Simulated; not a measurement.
C5H15NSi at 7 levels of theory: results, times and hardware

C5H15NSi has 22 atoms, and is taken here as neutral and with spin multiplicity 1. A run at the RPA@PBE/def2-TZVP level (313 basis functions) needed 15 s, on 4 threads of an Arm Neoverse V1, building on an earlier run. Every run below took under a minute.

Neighbour distances: Si–N 1.77 Å, Si–C 1.89 to 1.90 Å, C–N 1.45 Å, C–H 1.11 to 1.12 Å. Single points, run with an electronic-structure code. Settings: def2-TZVP (313 functions); no search from other starts; started from an earlier run. Hardware for each run: 4 threads of an Arm Neoverse V1.

Method     Energy (hartree)  Correlation energy (hartree)  HOMO–LUMO gap (eV)  Wall time  Notes
BLYP-D4    −543.84164        –                             4.64                4.8 s
revPBE-D4  −543.86803        –                             4.79                4.7 s
r²SCAN-D4  −543.77721        –                             5.64                9.0 s
HSE06-D4   −543.51299        –                             6.03                8.0 s
PBE0-D4    −543.53666        –                             6.79                8.0 s
MP2        −542.78973        −1.19064                      –                   8.5 s      11 frozen orbitals
RPA@PBE    −543.53759        −2.01107                      –                   15 s       11 frozen orbitals

No ratio to BLYP-D4 is drawn for the higher levels, because of a start from an earlier run.

The RPA@PBE run was launched with:
    dft run in.yaml --threads 4 --pin off --events-out ev --progress --plain --max-ram 4787MiB

Times are wall-clock times, each measured once on a shared host, where other jobs can slow it. The times of the program are those of a development build of December 2026. Results belong to these settings; their convergence is not shown here.
